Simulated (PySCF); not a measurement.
[The picture that belongs here is missing.]

*CrS2F2 (CrF$_{2}$S$_{2}$). Leading natural transition orbital pairs of 3 excited states (TDA singlet states).*

PySCF calculation, B3LYP/def2-SVPD, gas phase; geometry: GFN2-xTB.

Input

```python
import numpy as np
from pyscf import gto, scf, dft, tdscf
from pyscf.scf import atom_ks, atom_hf
from scipy.linalg import block_diag

def solve(mol, dm0=None, hcore=None):
    mf = (dft.UKS if mol.spin else dft.RKS)(mol, xc='b3lyp')
    mf.grids.level = 3
    mf = mf.density_fit(auxbasis='def2-universal-jkfit')
    mf.conv_tol, mf.max_cycle = 1e-9, 80
    if hcore is not None:
        mf.get_hcore = lambda *args: hcore
    mf.kernel(dm0)
    if not mf.converged:
        mf = mf.newton().run(mf.mo_coeff, mf.mo_occ, max_cycle=30)
    assert mf.converged, 'SCF not converged'
    return mf

mol = gto.M(atom='''
Cr     0.00021     0.35558     0.00073
S      1.64287    -0.89935     0.00098
S     -1.64316    -0.89913     0.00060
F      0.00035     1.12217    -1.51706
F     -0.00038     1.12691     1.51230
''', basis='def2-svpd', charge=0, spin=0, verbose=4)
mf = solve(mol)
td = mf.TDA()
td.nstates, td.singlet, td.conv_tol = 4, True, 1e-5
td.kernel()
td.analyze()
x, y = np.array([p[0] for p in td.xy]), np.array([p[1] + 0 * p[0] for p in td.xy])
f, mu = td.oscillator_strength(), td.transition_dipole()
nto = [td.get_nto(state=i + 1, verbose=4) for i in range(len(td.e))]
# spherically averaged free atoms, for the promolecule
atm = atom_ks.get_atm_nrks(mol, xc='b3lyp')
pro = block_diag(*[(atm[a[0]][2] * atm[a[0]][3]) @ atm[a[0]][2].T for a in mol._atom])
np.savez('result.npz', e=td.e, f=f, ok=td.converged, w=[n[0] for n in nto], nto=[n[1] for n in nto], x=x, y=y, c=mf.mo_coeff, occ=mf.mo_occ, eps=mf.mo_energy, pro=pro, mu=mu)
```

Launched as:

```sh
OMP_NUM_THREADS=1 python input.py
```

2 min on 1 thread of Intel(R) Xeon(R) Processor @ 2.30GHz (shared host), peak memory 0.68 GiB

```tsv
state	energy (eV)	f
S₁	1.25	0.000
S₂	1.55	0.007
S₄	2.03	0.001
```

Q: Which pair belongs to which state?

A: A is S₁ (ligand-to-metal charge transfer): hole on S2 and S3 (43 % each) and Cr1 (10 %), electron on Cr1 (53 %) and S2 and S3 (20 % each). B is S₂ (ligand-to-metal charge transfer): hole on S2 and S3 (42 % each) and Cr1 (13 %), electron on Cr1 (59 %) and S2 and S3 (16 % each). C is S₄ (ligand-to-metal charge transfer): hole on S2 and S3 (37 % each) and Cr1 (19 %), electron on Cr1 (57 %) and S2 and S3 (18 % each).
